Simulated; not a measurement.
# The cost of calculations on Sr25Ca2Ti27O81

The system is a periodic cell of composition Sr25Ca2Ti27O81. A run at the HSE06 level (135 atoms, 1×1×1 k mesh) took 61 s, on one NVIDIA GB200 GPU and 8 threads of an Arm Neoverse V2.

Cell: 135 atoms, space group Cm, edges of 11.659 Å, angles of 90°, 11.74 Å³ per atom. Single point with forces, populations and analysis of states, computed with an electronic-structure code. Settings: plane waves to 420 eV with PAW; a 1×1×1 k mesh; no spin polarisation. HSE06 took 61 s on one NVIDIA GB200 GPU and 8 threads of an Arm Neoverse V2. Result: gap 3.64 eV, largest force 0.050 eV/Å.

Starting cell: 135 atoms, edges of 11.665 Å, angles of 90°, 11.76 Å³ per atom. Relaxation of the atoms and part of the cell, computed with an electronic-structure code. Further output: populations. Settings: plane waves to 420 eV with PAW; a 1×1×1 shifted k mesh; no spin polarisation. PBEsol took 6.2 s on one NVIDIA GB200 GPU and 8 threads of an Arm Neoverse V2. Result: relaxed volume 11.74 Å³/atom, gap 2.78 eV.

The HSE06 run was launched with `dft run in.yaml --threads 8 --pin off --max-ram 118750MiB --runs-dir r --events-out ev --progress --plain --backend cuda --devices 0, --max-vram 170GiB`.

Each time is the wall time of a single run on a host shared with other jobs, which makes it rough. Other jobs may have used the GPU too. The program was a development build of December 2026, and later builds may differ in speed. Gaps are read on the k mesh, which can miss the band edges. The results hold for the settings shown, and need not be converged.
